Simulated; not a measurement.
# C6H9Br3MnN3: results and run times by method

C6H9Br3MnN3 has 22 atoms, and is taken here with a charge of −1 and with spin multiplicity 6, which need not be its ground state. A run at the RPA@PBE/def2-TZVP level (522 basis functions) took 11 s, on one NVIDIA H100 GPU and 2 threads of an AMD EPYC 7R13 (Zen 3), building on an earlier run.

Neighbour distances include: Mn–Br 2.44 to 2.50 Å, Mn–N 2.32 Å, C–N 1.17 Å, C–C 1.45 Å. No bond of normal length joins C2H3Br3MnN, C2H3N and C2H3N, which come within 2.80 Å. Single points, run with an electronic-structure code. Settings: unrestricted; no search from other starts. Hardware for each run: one NVIDIA H100 GPU and 2 threads of an AMD EPYC 7R13 (Zen 3).

| Method | Basis | Energy (hartree) | Correlation energy (hartree) | Wall time | Notes |
| --- | --- | --- | --- | --- | --- |
| LDA | def2-TZVP (522 functions) | −9255.67753 | – | 22 s | density fitting; started from an earlier run |
| PBE-D4 | def2-TZVP (522 functions) | −9270.35247 | – | 7.5 s | density fitting; started from an earlier run |
| r²SCAN-D4 | def2-TZVP (522 functions) | −9271.95228 | – | 6.0 s | density fitting; started from an earlier run |
| HF | 6-31G (207 functions) | −9261.80700 | – | 9.5 s |  |
| B3LYP-D4 | 6-31G (207 functions) | −9270.86827 | – | 5.0 s |  |
| PBE0-D4 | def2-TZVP (522 functions) | −9270.66651 | – | 11 s | density fitting; started from an earlier run; also forces |
| ωB97X-V | def2-TZVP (522 functions) | −9271.26708 | – | 13 s | density fitting; started from an earlier run |
| MP2 | def2-TZVP (522 functions) | −9266.10238 | −2.74922 | 7.5 s | 41 frozen orbitals; started from an earlier run |
| RPA@PBE | def2-TZVP (522 functions) | −9267.38748 | −4.25289 | 11 s | 41 frozen orbitals; started from an earlier run |

No ratio to PBE-D4/def2-TZVP is drawn for the higher levels, because of different settings or a start from an earlier run.

The RPA@PBE/def2-TZVP run was launched with `dft run in.yaml --threads 2 --pin off --events-out ev --progress --plain --max-ram 32768MiB --backend cuda --devices 0, --max-vram 18GiB`.

Each time is the wall time of a single run on a shared host, where other jobs can slow it. Other jobs may have used the GPU too. The times of the program are those of a development build of December 2026. Results belong to these settings; their convergence is not shown here.
